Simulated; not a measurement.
Au2H at 11 levels of theory: results, times and hardware

Au2H has 3 atoms, and is taken here with a charge of +1 and with spin multiplicity 5, which need not be its ground state. A run at the CCSD(T)/def2-TZVPP level (126 basis functions) needed 20 s, on 4 threads of an Arm Neoverse V1, building on an earlier run. Every run below took under a minute.

Neighbour distances: Au–Au 2.74 Å. No bond of normal length joins Au2 and H, which come within 3.69 Å. Single points, run with an electronic-structure code. Settings: unrestricted; core potential; started from an earlier run. Hardware for each run: 4 threads of an Arm Neoverse V1.

Method      Basis                       Energy (hartree)  Correlation energy (hartree)  Wall time  Notes
PBE-D4      def2-TZVP (86 functions)    −271.63757        –                             1.4 s      no search from other starts
revPBE-D4   def2-TZVP (86 functions)    −271.74081        –                             1.4 s      no search from other starts
B97M-V      def2-TZVP (86 functions)    −271.52977        –                             7.0 s      no search from other starts
r²SCAN-D4   def2-TZVP (86 functions)    −271.66813        –                             3.0 s      no search from other starts
PBE0-D4     def2-TZVP (86 functions)    −271.54425        –                             4.1 s
r²SCAN0-D4  def2-TZVP (86 functions)    −271.54593        –                             4.7 s      no search from other starts
r²SCANh-D4  def2-TZVP (86 functions)    −271.61883        –                             3.2 s      no search from other starts
PBE-QIDH    def2-TZVP (86 functions)    −271.15431        –                             3.0 s      no frozen orbitals; no search from other starts
MP2         def2-TZVP (86 functions)    −270.49852        −0.76904                      0.70 s     no frozen orbitals; no search from other starts
RPA@PBE     def2-TZVP (86 functions)    −270.72956        −1.04171                      2.0 s      no frozen orbitals; no search from other starts
CCSD(T)     def2-TZVPP (126 functions)  −270.84447        −1.11118                      20 s       no frozen orbitals; no search from other starts

No ratio to PBE-D4/def2-TZVP is drawn for the higher levels, because of different settings or a start from an earlier run.

The CCSD(T)/def2-TZVPP run was launched with:
    dft run in.yaml --threads 4 --pin off --events-out ev --progress --plain --max-ram 3916MiB

Each time is the wall time of a single run on a host shared with other jobs, which makes it rough. The times of the program are those of a development build of December 2026. Unless noted, its times include a search for a lower state from other starts. Results belong to these settings; their convergence is not shown here.
